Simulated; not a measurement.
# What r²SCAN and B97 cost for C7H9N

C7H9N (SMILES Cc1ccc(N)cc1) has 17 atoms, and is taken here as neutral and with spin multiplicity 3, which need not be its ground state. A run at the B97/x2c-TZVPPall level (374 basis functions) needed 20 s, on one NVIDIA H100 GPU and 2 threads of an AMD EPYC 7R13 (Zen 3). Every run below took under a minute.

Neighbour distances: C–N 1.39 Å, C–C 1.38 to 1.50 Å, N–H 1.01 Å, C–H 1.09 to 1.10 Å. Single point with forces, computed with an electronic-structure code. Settings: x2c-TZVPPall (374 functions); unrestricted. B97 took 20 s on one NVIDIA H100 GPU and 2 threads of an AMD EPYC 7R13 (Zen 3). Result: energy −326.92578 hartree, dipole 2.25 D.

Another geometry was used too. Neighbour distances: C–N 1.38 Å, C–C 1.38 to 1.50 Å, N–H 1.01 Å, C–H 1.08 to 1.09 Å. Single point, run with an electronic-structure code. Settings: def2-SVP (157 functions); unrestricted; no search from other starts. r²SCAN-D4 took 7.2 s on 4 threads of an Arm Neoverse V1. Result: energy −326.35586 hartree.

The B97/x2c-TZVPPall run was launched with `dft run in.yaml --threads 2 --pin off --events-out ev --progress --plain --max-ram 32768MiB --backend cuda --devices 0, --max-vram 18GiB`.

Each time is the wall time of a single run on a host shared with other jobs, which makes it rough. Other jobs may have used the GPU too. The program was a development build of December 2026, and later builds may differ in speed. Unless noted, its times include a search for a lower state from other starts. The results hold for the settings shown, and need not be converged.
